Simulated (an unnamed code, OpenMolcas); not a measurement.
# How long does CCSD(T) take for GaH2SF?

GaH2SF (SMILES [F][GaH][SH]) has 5 atoms, and is taken here as neutral and with spin multiplicity 1. A run at the CCSD(T)/def2-TZVPP level (149 basis functions) needed 39 s in the unnamed code, on 4 threads of an Intel Xeon 6975P-C (Granite Rapids).

Neighbour distances: Ga–S 2.22 Å, Ga–F 1.75 Å, Ga–H 1.55 Å, S–H 1.34 Å. The geometry need not be a minimum. Single points with forces, run with the unnamed code. Settings: def2-TZVPP (149 functions). Hardware for each run: 4 threads of an Intel Xeon 6975P-C (Granite Rapids).

| Method | Energy (hartree) | Correlation energy (hartree) | HOMO–LUMO gap (eV) | Dipole (D) | Wall time | Notes |
| --- | --- | --- | --- | --- | --- | --- |
| PBE-D4 | −2423.66816 | – | – | 1.38 | 0.60 s |  |
| r²SCAN-D4 | −2424.14810 | – | – | 1.41 | 1.2 s |  |
| B3LYP-D4 | −2424.30060 | – | – | 1.53 | 0.95 s |  |
| PBE0-D4 | −2423.73848 | – | 6.79 | 1.49 | 1.0 s |  |
| ωB97M-V | −2424.07065 | – | – | 1.52 | 2.7 s |  |
| CCSD(T) | −2422.21628 | −0.69582 | – | – | 39 s | 15 frozen orbitals |

At the same numerical settings on the same kind of machine, ωB97M-V took about 2.2 times as long as r²SCAN-D4, and CCSD(T) about 33 times. No ratio to r²SCAN-D4 is drawn for B3LYP-D4, because of a very short run.

Another geometry was used too. Neighbour distances: Ga–S 2.22 Å, Ga–F 1.76 Å, Ga–H 1.54 Å, S–H 1.33 Å. Single points, computed with OpenMolcas 26.06. Each run used 1 thread of an Arm Neoverse V2.

| Method | Basis | Energy (hartree) | Correlation energy (hartree) | HOMO–LUMO gap (eV) | Dipole (D) | Notes |
| --- | --- | --- | --- | --- | --- | --- |
| HF | def2-SVP (74 functions) | −2421.00481 | – | 12.43 | 1.59 | also forces |
| PBE0 | def2-SVP (74 functions) | −2423.22316 | – | 6.83 | 1.27 | also forces |
| CCSD(T) | cc-pVDZ (69 functions) | −2421.87385 | −0.44171 | – | – | 15 frozen orbitals |

The CCSD(T)/def2-TZVPP run was launched with `dft run in.yaml --threads 4 --pin off --events-out ev --progress --plain --max-ram 5222MiB`.

Times are wall-clock times, each measured once on a host shared with other jobs, which makes it rough. The times of the unnamed code are those of a development build of December 2026. Unless noted, its times include a search for a lower state from other starts. The results hold for the settings shown, and need not be converged.
